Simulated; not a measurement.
Timings for C10H10Cl2MoN: PBE, RPA@PBE and more

C10H10Cl2MoN has 24 atoms, and is taken here as neutral and with spin multiplicity 2. A run at the RPA@PBE/def2-TZVP level (515 basis functions) needed 20 s, on one NVIDIA H100 GPU and 2 threads of an AMD EPYC 7R13 (Zen 3), building on an earlier run.

Neighbour distances include: Mo–Cl 2.34 to 2.38 Å, Mo–N 2.17 Å, Mo–C 2.17 to 2.38 Å, C–N 1.36 Å. Single points, run with an electronic-structure code. Settings: def2-TZVP (515 functions); unrestricted; no search from other starts; core potential; started from an earlier run. Each one ran with one NVIDIA H100 GPU and 2 threads of an AMD EPYC 7R13 (Zen 3).

Method        Energy (hartree)  Correlation energy (hartree)  Wall time  Notes
PBE-D4        −1429.88255       –                             9.5 s      density fitting
r²SCAN-D4     −1430.49566       –                             15 s       density fitting
CAM-B3LYP-D4  −1430.50662       –                             15 s       density fitting
HSE06-D4      −1429.90252       –                             15 s       density fitting
PBE0-D4       −1429.94512       –                             15 s       density fitting
B2PLYP        −1429.98308       –                             19 s       21 frozen orbitals; density fitting
MP2           −1428.30971       −2.53355                      17 s       21 frozen orbitals
RPA@PBE       −1429.60108       −4.02303                      20 s       21 frozen orbitals

No ratio to PBE-D4 is drawn for the higher levels, because of different settings or a start from an earlier run. ⟨S²⟩ of the unrestricted determinant reaches 1.88, against 0.75 for a pure spin state.

The RPA@PBE run was launched with:
    dft run in.yaml --threads 2 --pin off --events-out ev --progress --plain --max-ram 32768MiB --backend cuda --devices 0, --max-vram 18GiB

Each time is the wall time of a single run on a host shared with other jobs, which makes it rough. Other jobs may have used the GPU too. The times of the program are those of a development build of December 2026. The results hold for the settings shown, and need not be converged.
